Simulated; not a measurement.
# BH2ClF at 2 levels of theory: results, times and hardware

BH2ClF has 5 atoms, and is taken here as neutral and with spin multiplicity 2. A geometry optimisation at the PBE0-D4/def2-SVP level (56 basis functions) took 58 s, on 1 thread of an Intel Xeon 6975P-C (Granite Rapids).

Neighbour distances at the start: B–F 1.30 Å, Cl–H 1.33 Å, B–H 1.22 Å. No bond of normal length joins BHF and HCl, which come within 3.06 Å. Geometry optimisation, run with an electronic-structure code. Settings: def2-SVP (56 functions); unrestricted. PBE0-D4 took 58 s on 1 thread of an Intel Xeon 6975P-C (Granite Rapids). Result: energy −585.52844 hartree, dipole 1.39 D.

Neighbour distances at the start: B–F 1.31 Å, Cl–H 1.35 Å, B–H 1.21 Å. No bond of normal length joins BHF and HCl, which come within 3.06 Å. Geometry optimisation, run with an electronic-structure code. Settings: def2-mTZVP (66 functions); unrestricted. PBE took 11 s on 2 threads of an Arm Neoverse V1. Result: energy −585.77700 hartree, dipole 1.16 D.

The PBE0-D4/def2-SVP run was launched with `dft run input.yaml --threads 1 --pin off --max-ram 2048MiB --backend cpu --events-out ev --progress --plain --runs-dir out`.

Each time is the wall time of a single run on a shared host, where other jobs can slow it. The program was a development build of December 2026, and later builds may differ in speed. Unless noted, its times include a search for a lower state from other starts. Results belong to these settings; their convergence is not shown here.
